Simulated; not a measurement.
C20H12: results and run times by method

C20H12 has 32 atoms, and is taken here with a charge of −1 and with spin multiplicity 2. A run at the PBE0-D4/def2-TZVP level (692 basis functions) finished in 62 s, on 8 threads of an Intel Xeon Platinum 8259CL (Cascade Lake). Every run below took under five minutes.

Neighbour distances: C–C 1.39 to 1.47 Å, C–H 1.10 Å. Single points, computed with an electronic-structure code. Settings: def2-TZVP (692 functions); unrestricted; no search from other starts; density fitting. Each one ran with 8 threads of an Intel Xeon Platinum 8259CL (Cascade Lake).

Method   Energy (hartree)  Wall time  Notes
PBE-D4   −768.77686        22 s       started from an earlier run
HF       −764.64944        96 s       started from an earlier run
PBE0-D4  −768.83028        62 s

No ratio to PBE-D4 is drawn for PBE0-D4, since the runs differ in settings. The highest filled level lies above zero in at least one run, where the extra charge is then held only by the finite basis. ⟨S²⟩ of the unrestricted determinant reaches 1.78, against 0.75 for a pure spin state.

The PBE0-D4 run was launched with:
    dft run in.yaml --threads 8 --pin off --events-out ev --progress --plain --max-ram 19148MiB

Each time is the wall time of a single run on a host shared with other jobs, which makes it rough. The program was a development build of December 2026, and later builds may differ in speed. The results hold for the settings shown, and need not be converged.
